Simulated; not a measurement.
# W2Te4: results and run times by method

W2Te4 has 6 atoms, and is taken here with a charge of +1 and with spin multiplicity 2. A run at the PBE0-D4/def2-TZVP level (280 basis functions) took 40 s, on 4 threads of an Arm Neoverse V1. Every run below took under a minute.

Neighbour distances: W–W 2.18 Å, W–Te 2.69 to 3.65 Å, Te–Te 2.77 Å. Single points, run with an electronic-structure code. Settings: def2-TZVP (280 functions); unrestricted; no search from other starts; core potential. Hardware for each run: 4 threads of an Arm Neoverse V1.

| Method | Energy (hartree) | Wall time | Notes |
| --- | --- | --- | --- |
| PBE-D4 | −1206.36816 | 40 s | started from an earlier run |
| r²SCAN-D4 | −1206.76046 | 45 s | started from an earlier run |
| PBE0-D4 | −1206.29356 | 40 s |  |

No ratio to PBE-D4 is drawn for r²SCAN-D4 or PBE0-D4, because of different settings or a start from an earlier run.

The PBE0-D4 run was launched with `dft run in.yaml --threads 4 --pin off --events-out ev --progress --plain --max-ram 4787MiB`.

Times are wall-clock times, each measured once on a host shared with other jobs, which makes it rough. The times of the program are those of a development build of December 2026. The results hold for the settings shown, and need not be converged.
